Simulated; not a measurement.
# Timings for WCo3: PBE, r²SCAN and more

The system is a crystal of composition WCo3. A relaxation of cell and atoms at the r²SCAN level (4 atoms, 12×12×12 k mesh) took 6.6 min, on 1 thread of an Intel Xeon at 2.5 GHz (Skylake/Cascade Lake). Every run below took under ten minutes.

Starting cell: 4 atoms, space group Pm-3m, edges of 3.567 Å, angles of 90°, 11.34 Å³ per atom. Relaxations of cell and atoms, computed with an electronic-structure code. Further output: populations. Settings: spin-polarised.
- LDA (plane waves to 420 eV with PAW; 12×12×12 mesh): 6.0 min on 1 thread of an Intel Xeon at 2.5 GHz (Skylake/Cascade Lake); relaxed volume 10.90 Å³/atom, no gap, net moment 0.00 μB
- PBE (plane waves to 420 eV with PAW; 12×12×12 mesh): 4.7 min on 1 thread of an Intel Xeon at 2.5 GHz (Skylake/Cascade Lake); relaxed volume 11.62 Å³/atom, no gap, net moment 0.77 μB
- r²SCAN (plane waves to 500 eV with PAW; 12×12×12 mesh): 6.6 min on 1 thread of an Intel Xeon at 2.5 GHz (Skylake/Cascade Lake); relaxed volume 11.32 Å³/atom, no gap, net moment 1.03 μB
- r²SCAN (plane waves to 500 eV with PAW; 14×14×14 mesh): 4.8 min on 1 thread of an Intel Xeon Platinum 8375C (Ice Lake); relaxed volume 11.33 Å³/atom, no gap, net moment 1.03 μB

No ratio to PBE is drawn for r²SCAN (12×12×12 mesh) or r²SCAN (14×14×14 mesh), since the runs differ in hardware or settings.

The r²SCAN (12×12×12 mesh) run was launched with `dft run input.yaml --threads 1 --pin off --max-ram 2560MiB --backend cpu --events-out ev --progress --plain --runs-dir out`.

Times are wall-clock times, each measured once on a host shared with other jobs, which makes it rough. The times of the program are those of a development build of December 2026. With spin, its times can include a search for a lower state. Some runs may not have reached the lowest state. The results hold for the settings shown, and need not be converged.
